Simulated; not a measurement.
# What PBE and CCSD(T) cost for AlP

AlP has 2 atoms, and is taken here with a charge of +1 and with spin multiplicity 4, which need not be its ground state. A run at the CCSD(T)/def2-QZVPP level (140 basis functions) needed 7.0 s, on one NVIDIA H100 GPU and 2 threads of an AMD EPYC 7R13 (Zen 3). Every run below took under a minute.

Neighbour distances: Al–P 2.21 Å. Single points, computed with an electronic-structure code.

| Method | Basis | Energy (hartree) | Correlation energy (hartree) | Wall time | Hardware | Notes |
| --- | --- | --- | --- | --- | --- | --- |
| PBE | cc-pVDZ (36 functions) | −583.12060 | – | 0.60 s | 1 thread, AMD EPYC 7R13 (Zen 3) | unrestricted |
| r²SCAN | cc-pVDZ (36 functions) | −583.35775 | – | 1.4 s | 1 thread, AMD EPYC 7R13 (Zen 3) | unrestricted |
| HF | cc-pVDZ (36 functions) | −582.36351 | – | 0.36 s | 1 thread, AMD EPYC 7R13 (Zen 3) | unrestricted |
| B3LYP | cc-pVDZ (36 functions) | −583.45069 | – | 0.85 s | 1 thread, AMD EPYC 7R13 (Zen 3) | unrestricted |
| PBE0 | cc-pVDZ (36 functions) | −583.17273 | – | 0.75 s | 1 thread, AMD EPYC 7R13 (Zen 3) | unrestricted |
| ωB97M-V | cc-pVDZ (36 functions) | −583.38368 | – | 2.9 s | 1 thread, AMD EPYC 7R13 (Zen 3) | unrestricted |
| B2PLYP | cc-pVDZ (36 functions) | −583.17076 | – | 1.0 s | 1 thread, AMD EPYC 7R13 (Zen 3) | 10 frozen orbitals; unrestricted |
| RPA@PBE | cc-pVDZ (36 functions) | −582.56338 | −0.21395 | 0.75 s | 1 thread, AMD EPYC 7R13 (Zen 3) | 10 frozen orbitals; unrestricted |
| MRCISD+Q(5,8) | def2-SVP (36 functions) | −582.30111 | – | 6.0 s | 1 thread, Arm Neoverse V2 | frozen core; restricted open-shell |
| CCSD(T) | cc-pVDZ (36 functions) | −582.49326 | −0.12976 | 0.84 s | 1 thread, AMD EPYC 7R13 (Zen 3) | 10 frozen orbitals; unrestricted |
| CCSD(T) | def2-QZVPP (140 functions) | −582.55500 | −0.16734 | 7.0 s | 1 × NVIDIA H100 + 2 threads, AMD EPYC 7R13 (Zen 3) | 10 frozen orbitals; unrestricted |
| CCSDT | aug-cc-pVDZ (54 functions) | −582.50034 | −0.14082 | 53 s | 1 thread, Arm Neoverse V2 | 10 frozen orbitals; restricted open-shell; no search from other starts; also forces |
| CCSDT(Q) | cc-pVDZ (36 functions) | −582.49469 | −0.13118 | 3.6 s | 1 thread, AMD EPYC 7R13 (Zen 3) | 10 frozen orbitals; unrestricted |
| CCSDTQ | cc-pVDZ (36 functions) | −582.49470 | −0.13120 | 9.0 s | 1 × NVIDIA H100 + 2 threads, AMD EPYC 7R13 (Zen 3) | 10 frozen orbitals; unrestricted |
| full CI | cc-pVDZ (36 functions) | −582.49469 | – | 10 s | 1 × NVIDIA H100 + 2 threads, AMD EPYC 7R13 (Zen 3) | 10 frozen orbitals; restricted open-shell |

No ratio to PBE/cc-pVDZ is drawn for the higher levels, because of different hardware or settings or searches for a lower state. CCSDTQ/cc-pVDZ lies 1.44 millihartree below CCSD(T)/cc-pVDZ.

Another geometry was used too. Neighbour distances: Al–P 2.46 Å. Single points, computed with an electronic-structure code. Settings: unrestricted. Each run used 1 thread of an Arm Neoverse V2.

| Method | Basis | Energy (hartree) | Correlation energy (hartree) | Wall time | Notes |
| --- | --- | --- | --- | --- | --- |
| PBE | cc-pVTZ (68 functions) | −583.14846 | – | 1.2 s |  |
| MP2 | cc-pVDZ (36 functions) | −582.48521 | −0.10806 | 0.90 s | no frozen orbitals; also forces |

No ratio is drawn from the two times, since the runs differ in settings.

The CCSD(T)/def2-QZVPP run was launched with `dft run in.yaml --threads 2 --pin off --events-out ev --progress --plain --max-ram 24576MiB --backend cuda --devices 0, --max-vram 18GiB`.

Each time is the wall time of a single run on a shared host, where other jobs can slow it. Other jobs may have used the GPU too. The times of the program are those of a development build of December 2026. Unless noted, its times include a search for a lower state from other starts. Results belong to these settings; their convergence is not shown here.
